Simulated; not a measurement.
# CH3FLi: results and run times by method

CH3FLi has 6 atoms, and is taken here with a charge of +1 and with spin multiplicity 1. A run at the PBE0-D4/def2-TZVPD level (121 basis functions) needed 2.0 s, on 1 thread of an Arm Neoverse V2.

Neighbour distances: C–F 1.44 Å, C–H 1.09 Å. No bond of normal length joins Li and CH3F, which come within 3.45 Å. Single point with forces, run with an electronic-structure code. Settings: def2-TZVPD (121 functions). PBE0-D4 took 2.0 s on 1 thread of an Arm Neoverse V2. Result: energy −146.93197 hartree.

Another geometry was used too. Neighbour distances: C–F 1.44 Å, C–H 1.08 Å. No bond of normal length joins Li and CH3F, which come within 3.22 Å. Single point with forces, computed with an electronic-structure code. Settings: def2-TZVPD (121 functions). BHLYP-D4 took 3.0 s on 1 thread of an Arm Neoverse V1. Result: energy −147.03616 hartree.

The PBE0-D4 run was launched with `dft run input.yaml --threads 1 --pin off --max-ram 2560MiB --backend cpu --events-out ev --progress --plain --runs-dir out`.

Each time is the wall time of a single run on a shared host, where other jobs can slow it. The times of the program are those of a development build of December 2026. Unless noted, its times include a search for a lower state from other starts. The results hold for the settings shown, and need not be converged.
